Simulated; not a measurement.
GaSi2H7S: results and run times by method

GaSi2H7S (SMILES [SiH3][SiH2][S][GaH2]) has 11 atoms, and is taken here as neutral and with spin multiplicity 1. A run at the CCSD(T)/def2-TZVPP level (272 basis functions) took 54 s, on 4 threads of an AMD EPYC 9R45 (Zen 5).

Neighbour distances include: Ga–S 2.20 Å, Si–S 2.15 Å, Si–Si 2.35 Å, Ga–H 1.56 Å. Single points, run with an electronic-structure code. Each run used 4 threads of an AMD EPYC 9R45 (Zen 5).

Method      Basis                         Energy (hartree)  Correlation energy (hartree)  HOMO–LUMO gap (eV)  Dipole (D)  Wall time  Notes
LDA         def2-TZVPP (272 functions)    −2899.52867       –                             3.75                –           0.65 s
revPBE-D4   def2-TZVPP (272 functions)    −2906.00315       –                             3.98                –           0.90 s
B97M-V      def2-TZVPP (272 functions)    −2905.69985       –                             4.31                –           3.6 s
r²SCAN-D4   def2-TZVPP (272 functions)    −2906.22119       –                             4.39                1.05        2.0 s      also forces
HF          ANO-RCC-VTZP (243 functions)  −2924.06328       –                             –                   1.41        8.0 s      also forces
HSE06-D4    def2-TZVPP (272 functions)    −2905.65730       –                             5.00                –           1.9 s
PBE0-D4     def2-TZVPP (272 functions)    −2905.67982       –                             5.76                –           1.6 s
r²SCANh-D4  def2-TZVPP (272 functions)    −2906.20615       –                             5.06                –           2.5 s
B2PLYP      def2-TZVPP (272 functions)    −2905.56672       –                             –                   –           2.5 s      24 frozen orbitals
MP2         def2-QZVPP (509 functions)    −2903.81232       −0.94365                      –                   –           10 s       24 frozen orbitals
RPA@PBE     def2-TZVPP (272 functions)    −2903.90564       −1.18723                      –                   –           2.0 s      24 frozen orbitals
CCSD(T)     def2-TZVPP (272 functions)    −2903.55000       −0.75081                      –                   –           54 s       24 frozen orbitals

With matching settings and hardware, B2PLYP/def2-TZVPP took about 0.68 times as long as B97M-V/def2-TZVPP, RPA@PBE/def2-TZVPP about 0.57 times and CCSD(T)/def2-TZVPP about 15 times. A ratio under one can come from fewer iterations or a quieter host. No ratio to B97M-V/def2-TZVPP is drawn for MP2/def2-QZVPP, since the runs differ in settings.

The CCSD(T)/def2-TZVPP run was launched with:
    dft run in.yaml --threads 4 --pin off --events-out ev --progress --plain --max-ram 10444MiB

Each time is the wall time of a single run on a shared host, where other jobs can slow it. The times of the program are those of a development build of December 2026. Unless noted, its times include a search for a lower state from other starts. Results belong to these settings; their convergence is not shown here.
